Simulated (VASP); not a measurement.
# What PBE and HSE06 cost for K2AlS5

The system is a crystal of composition K2AlS5. A run at the HSE06 level (8 atoms, 2×2×3 k mesh) finished in 23 min in VASP, with 1 MPI rank on an AMD EPYC 7R43 (Zen 3).

Cell: 8 atoms, space group P4/mmm, edges of 6.613, 6.613 and 4.101 Å, angles of 90°, 22.41 Å³ per atom. Single points with forces and stress, computed with VASP 6.6.1. Settings: no spin polarisation.

| Method | Basis | k mesh | Gap (eV) | Pressure (GPa) | Largest force (eV/Å) | Wall time | Hardware |
| --- | --- | --- | --- | --- | --- | --- | --- |
| PBE | PAW (Al, K_sv, S), 500 eV | 3×3×5 | none | 19.8 | 4.267 | 2.1 min | 1 MPI rank, Intel Xeon Platinum 8259CL (Cascade Lake) |
| HSE06 | PAW (Al, K_sv, S), 400 eV | 2×2×3 | none | 18.1 | 3.838 | 23 min | 1 MPI rank, AMD EPYC 7R43 (Zen 3) |

No ratio is drawn from the two times, since the runs differ in hardware and settings. The forces show that the atoms are well away from equilibrium. The time of HSE06 includes a first step with PBE, which took 43 s.

Each step of the HSE06 run was launched with `mpirun -np 1 vasp_std > vasp.out`.

Each time is the wall time of a single run on a shared host, where other jobs can slow it. The 2×2×3 mesh is coarse, and a denser one would cost more. Results belong to these settings; their convergence is not shown here.
